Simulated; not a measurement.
# YFe5 at 3 levels of theory: results, times and hardware

The system is a crystal of composition YFe5. A relaxation of cell and atoms at the r²SCAN level (6 atoms, 6×6×6 k mesh) needed 5.5 min, on 1 thread of an Arm Neoverse V2.

Starting cell: 6 atoms, space group P6/mmm, edges of 4.870, 4.870 and 4.060 Å, angles of 90°, 90° and 120°, 13.90 Å³ per atom. Relaxations of cell and atoms, run with an electronic-structure code. Further output: populations. Settings: spin-polarised.
- PBE (plane waves to 420 eV with PAW; 12×12×10 mesh): 17 min on 1 thread of an Arm Neoverse V1; relaxed volume 14.22 Å³/atom, no gap, net moment 9.63 μB
- PBEsol (plane waves to 420 eV with PAW; 12×12×10 mesh): 11 min on 1 thread of an Arm Neoverse V1; relaxed volume 13.46 Å³/atom, no gap, net moment 8.93 μB
- r²SCAN (plane waves to 500 eV with PAW; 6×6×6 mesh): 5.5 min on 1 thread of an Arm Neoverse V2; relaxed volume 14.97 Å³/atom, no gap, net moment 12.21 μB

No ratio to PBE is drawn for r²SCAN, since the runs differ in hardware and settings.

The r²SCAN run was launched with `dft run input.yaml --threads 1 --pin off --max-ram 2560MiB --backend cpu --events-out ev --progress --plain --runs-dir out`.

Times are wall-clock times, each measured once on a shared host, where other jobs can slow it. The times of the program are those of a development build of December 2026. With spin, its times can include a search for a lower state. Some runs may not have reached the lowest state. Results belong to these settings; their convergence is not shown here.
